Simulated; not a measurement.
# Timings for CH7NSi2: ωB97 and r²SCAN

CH7NSi2 (SMILES [SiH3]C1N[SiH2]1) has 11 atoms, and is taken here as neutral and with spin multiplicity 3, which need not be its ground state. A run at the r²SCAN/pcseg-2 level (226 basis functions) finished in 50 s, on 2 threads of an AMD EPYC 7B13 (Zen 3). Every run below took under a minute.

Neighbour distances include: Si–N 1.78 Å, Si–C 1.83 to 1.84 Å, C–N 1.53 Å, Si–H 1.45 to 1.55 Å. The geometry need not be a minimum. Single point, run with an electronic-structure code. Settings: STO-3G (35 functions); unrestricted. ωB97 took 14 s on 2 threads of an AMD EPYC 7B13 (Zen 3). Result: energy −667.80498 hartree.

Another geometry was used too. Neighbour distances include: Si–N 1.75 Å, Si–C 1.85 to 1.86 Å, C–N 1.49 Å, Si–H 1.47 to 1.56 Å. The geometry need not be a minimum. Single point with forces, computed with an electronic-structure code. Settings: pcseg-2 (226 functions); unrestricted. r²SCAN took 50 s on 2 threads of an AMD EPYC 7B13 (Zen 3). Result: energy −675.80120 hartree, dipole 3.12 D.

The r²SCAN/pcseg-2 run was launched with `dft run in.yaml --threads 2 --pin off --events-out ev --progress --plain --max-ram 4352MiB`.

Times are wall-clock times, each measured once on a shared host, where other jobs can slow it. The program was a development build of December 2026, and later builds may differ in speed. Unless noted, its times include a search for a lower state from other starts. Results belong to these settings; their convergence is not shown here.
